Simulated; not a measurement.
# How long does r²SCAN take for C2GeN?

C2GeN (SMILES [C-2]=[C]1[N+]#[Ge]1) has 4 atoms, and is taken here with a charge of −1 and with spin multiplicity 1. A run at the r²SCAN-D4/def2-SVPD level (98 basis functions) finished in 1.5 s, on 2 threads of an Arm Neoverse V1.

Neighbour distances: Ge–N 1.78 Å, Ge–C 2.00 Å, C–N 1.40 Å, C–C 1.27 Å. Single points, run with an electronic-structure code. Each one ran with 2 threads of an Arm Neoverse V1.

| Method | Basis | Energy (hartree) | Wall time | Notes |
| --- | --- | --- | --- | --- |
| r²SCAN-D4 | def2-SVPD (98 functions) | −2207.42400 | 1.5 s | no search from other starts |
| HF | STO-3G (33 functions) | −2179.95761 | 0.14 s |  |

No cost ratio is given, since the runs differ in settings.

The r²SCAN-D4/def2-SVPD run was launched with `dft run input.yaml --threads 2 --pin off --max-ram 4350MiB --events-out events.jsonl --progress --plain --runs-dir runs`.

Times are wall-clock times, each measured once on a host shared with other jobs, which makes it rough. The times of the program are those of a development build of December 2026. Unless noted, its times include a search for a lower state from other starts. The results hold for the settings shown, and need not be converged.
